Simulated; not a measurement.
How long does HSE06 take for Hf31HO63?

The system is a supercell of composition Hf31HO63 with a charge of +1 per cell. A run at the HSE06 level (95 atoms, 1×1×1 shifted k mesh) finished in 3.0 min, on one NVIDIA GB300 GPU and 8 threads of an Arm Neoverse V2.

Cell: 95 atoms, edges of 10.192, 10.353 and 10.541 Å, angles of 90°, 99.6° and 90°, 11.54 Å³ per atom. Single point with forces, populations and analysis of states, computed with an electronic-structure code. Settings: plane waves to 420 eV with PAW; a 1×1×1 shifted k mesh; spin-polarised; symmetry off. HSE06 took 3.0 min on one NVIDIA GB300 GPU and 8 threads of an Arm Neoverse V2. Result: gap 0.52 eV, largest force 0.811 eV/Å, net moment 2.00 μB.

At one k point in this cell, the results of HSE06 may be off. The forces show that the atoms are well away from equilibrium.

Starting cell: 95 atoms, edges of 10.192, 10.353 and 10.541 Å, angles of 90°, 99.6° and 90°, 11.54 Å³ per atom. Its atoms' positions may differ from those above. Relaxation of the atoms, computed with an electronic-structure code. Further output: populations. Settings: plane waves to 420 eV with PAW; a 1×1×1 shifted k mesh; spin-polarised; symmetry off. PBEsol took 72 s on one NVIDIA GB300 GPU and 8 threads of an Arm Neoverse V2. Result: gap 0.14 eV, net moment 2.00 μB.

The HSE06 run was launched with:
    dft run in.yaml --threads 8 --pin off --max-ram 118750MiB --runs-dir r --events-out ev --progress --plain --backend cuda --devices 0,

Times are wall-clock times, each measured once on a host shared with other jobs, which makes it rough. Other jobs may have used the GPU too. The program was a development build of December 2026, and later builds may differ in speed. With spin, its times can include a search for a lower state. Gaps lie between the cell's highest filled and lowest empty level on the k mesh. The results hold for the settings shown, and need not be converged.
